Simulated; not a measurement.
# How long does HSE06 take for InN?

The system is a periodic cell of composition InN. A run at the HSE06 level (96 atoms, 1×1×1 shifted k mesh) took 2.8 min, on one NVIDIA H100 GPU and 2 threads of an AMD EPYC 7R13 (Zen 3).

Cell: 96 atoms, space group P6_3mc, edges of 10.611, 12.252 and 11.428 Å, angles of 90°, 15.48 Å³ per atom. Single points with forces, populations and analysis of states, computed with an electronic-structure code. Settings: a 1×1×1 shifted k mesh; no spin polarisation; symmetry off. Each run used one NVIDIA H100 GPU and 2 threads of an AMD EPYC 7R13 (Zen 3).

| Method | Basis | Gap (eV) | Largest force (eV/Å) | Wall time | Notes |
| --- | --- | --- | --- | --- | --- |
| PBEsol | PAW, 420 eV | 1.20 | 0.015 | 23 s | also stress |
| r²SCAN | PAW, 500 eV | 1.47 | 0.014 | 22 s |  |
| HSE06 | PAW, 420 eV | 2.09 | 0.016 | 2.8 min | also fields on a grid |

No ratio to PBEsol is drawn for r²SCAN or HSE06, since the runs differ in settings. From PBEsol to HSE06 the gap goes from 1.20 to 2.09 eV.

The HSE06 run was launched with `dft run in.yaml --threads 2 --pin off --max-ram 30400MiB --runs-dir r --events-out ev --progress --plain --backend cuda --devices 0, --max-vram 18GiB`.

Each time is the wall time of a single run on a host shared with other jobs, which makes it rough. Other jobs may have used the GPU too. The program was a development build of December 2026, and later builds may differ in speed. Gaps are read on the k mesh, which can miss the band edges. Results belong to these settings; their convergence is not shown here.
